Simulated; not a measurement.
# What PBE and PBE0 cost for C12H21N

C12H21N has 34 atoms, and is taken here with a charge of +1 and with spin multiplicity 2. A run at the PBE0-D4/def2-SVP level (287 basis functions) finished in 18 s, on 4 threads of an Intel Xeon Platinum 8375C (Ice Lake). Every run below took under a minute.

Neighbour distances: C–N 1.19 to 1.42 Å, C–C 1.34 to 1.54 Å, C–H 1.10 to 1.12 Å. Single points, run with an electronic-structure code. Settings: def2-SVP (287 functions); unrestricted; no search from other starts. Each one ran with 4 threads of an Intel Xeon Platinum 8375C (Ice Lake).
- PBE-D4 (started from an earlier run): 14 s; energy −523.22138 hartree
- B97M-V (started from an earlier run): 42 s; energy −523.89049 hartree
- PBE0-D4: 18 s; energy −523.28099 hartree

No ratio to PBE-D4 is drawn for B97M-V or PBE0-D4, because of different settings or a start from an earlier run.

The PBE0-D4 run was launched with `dft run in.yaml --threads 4 --pin off --events-out ev --progress --plain --max-ram 6963MiB`.

Each time is the wall time of a single run on a host shared with other jobs, which makes it rough. The times of the program are those of a development build of December 2026. The results hold for the settings shown, and need not be converged.
